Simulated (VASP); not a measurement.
# KPH3O4F at 2 levels of theory: results, times and hardware

The system is a periodic cell of composition KPH3O4F. A run at the r²SCAN level (40 atoms, 4×3×3 k mesh) finished in 6.2 min in VASP, on one NVIDIA H100 GPU and 4 MPI ranks on an AMD EPYC 7R13 (Zen 3). Every run below took under ten minutes.

Cell: 40 atoms, space group P2_1/c, edges of 6.377, 7.498 and 9.372 Å, angles of 90°, 101.2° and 90°, 10.99 Å³ per atom. Single points with forces, stress and field gradients, run with VASP 6.6.1. Settings: a 4×3×3 k mesh; no spin polarisation. Each one ran with one NVIDIA H100 GPU and 4 MPI ranks on an AMD EPYC 7R13 (Zen 3).

| Method | Basis | Gap (eV) | Pressure (GPa) | Largest force (eV/Å) | Wall time |
| --- | --- | --- | --- | --- | --- |
| PBE | PAW (F, H, K_sv, O, P), 520 eV | 6.09 | 5.2 | 0.854 | 4.9 min |
| r²SCAN | PAW (F, H, K_sv, O, P), 580 eV | 6.73 | 0.6 | 0.155 | 6.2 min |

No cost ratio is given, since the runs differ in settings. The time of r²SCAN includes a first step with PBE, which took 2.6 min. A busy host probably lengthened the runs of PBE and r²SCAN.

Each step of the r²SCAN run was launched with `mpirun -np 4 vasp_std > vasp.out`.

Each time is the wall time of a single run on a shared host, where other jobs can slow it. Other jobs may have used the GPU too. Gaps are read on the k mesh, which can miss the band edges. The results hold for the settings shown, and need not be converged.
